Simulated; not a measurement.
# HfSiO4: results and run times by method

The system is a periodic cell of composition HfSiO4. A run at the HSE06 level (96 atoms, 1×1×1 k mesh) took 49 s, on one NVIDIA H100 GPU and 4 threads of an AMD EPYC 7R13 (Zen 3). Every run below took under a minute.

Cell: 96 atoms, space group I4_1/amd, edges of 11.159 Å, angles of 106.9°, 106.9° and 114.8°, 11.07 Å³ per atom. Single points with forces, computed with an electronic-structure code. Settings: a 1×1×1 k mesh; no spin polarisation. Hardware for each run: one NVIDIA H100 GPU and 4 threads of an AMD EPYC 7R13 (Zen 3).
- PBE (plane waves to 420 eV with PAW (an earlier set)): 2.4 s; gap 5.33 eV, largest force 0.014 eV/Å
- r²SCAN (plane waves to 500 eV with PAW (an earlier set); also stress): 3.4 s; gap 5.89 eV, pressure −6.3 GPa, largest force 0.293 eV/Å
- HSE06 (plane waves to 420 eV with PAW (an earlier set); also stress): 49 s; gap 7.15 eV, pressure −6.4 GPa, largest force 0.382 eV/Å

No ratio to PBE is drawn for r²SCAN or HSE06, since the runs differ in settings. From PBE to HSE06 the gap goes from 5.33 to 7.15 eV.

Each time is the wall time of a single run on a host shared with other jobs, which makes it rough. Other jobs may have used the GPU too. The program was a development build of December 2026, and later builds may differ in speed. Gaps are read on the k mesh, which can miss the band edges. The 1×1×1 mesh is coarse, and a denser one would cost more. The results hold for the settings shown, and need not be converged.
